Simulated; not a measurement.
# The cost of calculations on C2H10BNSi

C2H10BNSi (SMILES B[Si](C)(C)N) has 15 atoms, and is taken here as neutral and with spin multiplicity 1. A run at the CCSD(T)/def2-SVP level (124 basis functions) took 6.9 s, on 2 threads of an Intel Xeon 6975P-C (Granite Rapids). Every run below took under five minutes.

Neighbour distances at the start include: Si–N 1.81 Å, Si–C 1.83 to 1.84 Å, B–Si 1.88 Å, N–H 1.04 Å. Geometry optimisations, run with an electronic-structure code.

| Method | Basis | Energy (hartree) | Dipole (D) | Wall time | Hardware |
| --- | --- | --- | --- | --- | --- |
| PBE-D4 | def2-SVP (124 functions) | −450.76491 | 3.53 | 31 s | 4 threads, Arm Neoverse V1 |
| B3LYP | def2-mTZVP (128 functions) | −451.41378 | 0.50 | 78 s | 2 threads, Intel Xeon Platinum 8488C (Sapphire Rapids) |

No ratio is drawn from the two times, since the runs differ in hardware and settings.

Another geometry was used too. Neighbour distances include: Si–N 1.75 Å, Si–C 1.89 to 1.91 Å, B–Si 2.02 Å, N–H 1.02 Å. Single points, computed with an electronic-structure code. Each run used 2 threads of an Intel Xeon 6975P-C (Granite Rapids).

| Method | Basis | Energy (hartree) | Correlation energy (hartree) | Wall time | Notes |
| --- | --- | --- | --- | --- | --- |
| MP2 | def2-TZVPP (306 functions) | −450.51283 | −0.79684 | 6.6 s | 9 frozen orbitals |
| CCSD(T) | def2-SVP (124 functions) | −450.15999 | −0.73330 | 6.9 s | 9 frozen orbitals |

No cost ratio is given, since the runs differ in settings.

Another geometry was used too. Neighbour distances include: Si–N 1.74 Å, Si–C 1.92 to 1.93 Å, B–Si 1.96 Å, N–H 1.01 Å. Single point, run with an electronic-structure code. Settings: def2-SVP (124 functions); no search from other starts. r²SCAN-D4 took 1.2 s on 2 threads of an Intel Xeon 6975P-C (Granite Rapids). Result: energy −450.98286 hartree, HOMO–LUMO gap 2.73 eV.

The CCSD(T)/def2-SVP run was launched with `dft run input.yaml --threads 2 --pin off --max-ram 5220MiB --events-out events.jsonl --progress --plain --runs-dir runs`.

Each time is the wall time of a single run on a shared host, where other jobs can slow it. The program was a development build of December 2026, and later builds may differ in speed. Unless noted, its times include a search for a lower state from other starts. The results hold for the settings shown, and need not be converged.
